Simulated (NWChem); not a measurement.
# The cost of calculations on C2HBBr

C2HBBr (SMILES [C]#CBBr) has 5 atoms, and is taken here as neutral and with spin multiplicity 2. A run at the B2PLYP/pcseg-1 level (74 basis functions) finished in 51 s in NWChem, on 1 thread of an Intel Xeon Platinum 8559C (Emerald Rapids).

Neighbour distances: B–Br 1.86 Å, C–C 1.21 Å, B–C 1.50 Å, B–H 1.17 Å. Single points, run with NWChem 7.3.0. Settings: unrestricted. Each run used 1 thread of an Intel Xeon Platinum 8559C (Emerald Rapids).
- HF (3-21G, 51 functions; also forces): 7.2 s; energy −2660.37129 hartree
- B3LYP (6-31G*, 76 functions; also forces): 53 s; energy −2675.38205 hartree, dipole 0.55 D
- B2PLYP (pcseg-1, 74 functions; 12 frozen orbitals): 51 s; energy −2674.79216 hartree

No ratio to HF/3-21G is drawn for B3LYP/6-31G* or B2PLYP/pcseg-1, since the runs differ in settings. ⟨S²⟩ of the unrestricted determinant reaches 1.21, against 0.75 for a pure spin state.

The B2PLYP/pcseg-1 run was launched with `nwchem a.nw > a.out`.

Times are wall-clock times, each measured once on a shared host, where other jobs can slow it. Results belong to these settings; their convergence is not shown here.
